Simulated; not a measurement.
# What PBE and PBE0 cost for Si5Cl3

Si5Cl3 has 8 atoms, and is taken here as neutral and with spin multiplicity 2. A run at the PBE0-D4/def2-SVP level (144 basis functions) needed 17 s, on 4 threads of an Intel Xeon Platinum 8488C (Sapphire Rapids). Every run below took under a minute.

Neighbour distances: Si–Cl 2.12 to 2.17 Å, Si–Si 2.31 to 2.49 Å. Single points, run with an electronic-structure code. Settings: def2-SVP (144 functions); unrestricted; no search from other starts. Each run used 4 threads of an Intel Xeon Platinum 8488C (Sapphire Rapids).

| Method | Energy (hartree) | Wall time | Notes |
| --- | --- | --- | --- |
| PBE-D4 | −2825.98851 | 6.5 s | started from an earlier run |
| CAM-B3LYP-D4 | −2827.27026 | 16 s | started from an earlier run |
| PBE0-D4 | −2826.21186 | 17 s |  |

No ratio to PBE-D4 is drawn for CAM-B3LYP-D4 or PBE0-D4, because of different settings or a start from an earlier run.

The PBE0-D4 run was launched with `dft run in.yaml --threads 4 --pin off --events-out ev --progress --plain --max-ram 4787MiB`.

Times are wall-clock times, each measured once on a shared host, where other jobs can slow it. The program was a development build of December 2026, and later builds may differ in speed. Results belong to these settings; their convergence is not shown here.
